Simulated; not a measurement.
# How long does PBE0 take for Be7O7?

Be7O7 has 14 atoms, and is taken here with a charge of +1 and with spin multiplicity 2. A run at the PBE0-D4/def2-TZVP level (350 basis functions) took 2.1 min, on 4 threads of an Arm Neoverse V1.

Neighbour distances: Be–O 1.45 to 1.73 Å, Be–Be 2.12 to 2.40 Å. Single points, run with an electronic-structure code. Settings: def2-TZVP (350 functions); unrestricted; no search from other starts. Hardware for each run: 4 threads of an Arm Neoverse V1.

| Method | Energy (hartree) | Wall time | Notes |
| --- | --- | --- | --- |
| PBE-D4 | −629.83361 | 18 s | started from an earlier run |
| LC-ωPBE | −630.06939 | 59 s | started from an earlier run |
| PBE0-D4 | −629.82915 | 2.1 min |  |

No ratio to PBE-D4 is drawn for LC-ωPBE or PBE0-D4, because of different settings or a start from an earlier run.

The PBE0-D4 run was launched with `dft run in.yaml --threads 4 --pin off --events-out ev --progress --plain --max-ram 4787MiB`.

Each time is the wall time of a single run on a shared host, where other jobs can slow it. The times of the program are those of a development build of December 2026. The results hold for the settings shown, and need not be converged.
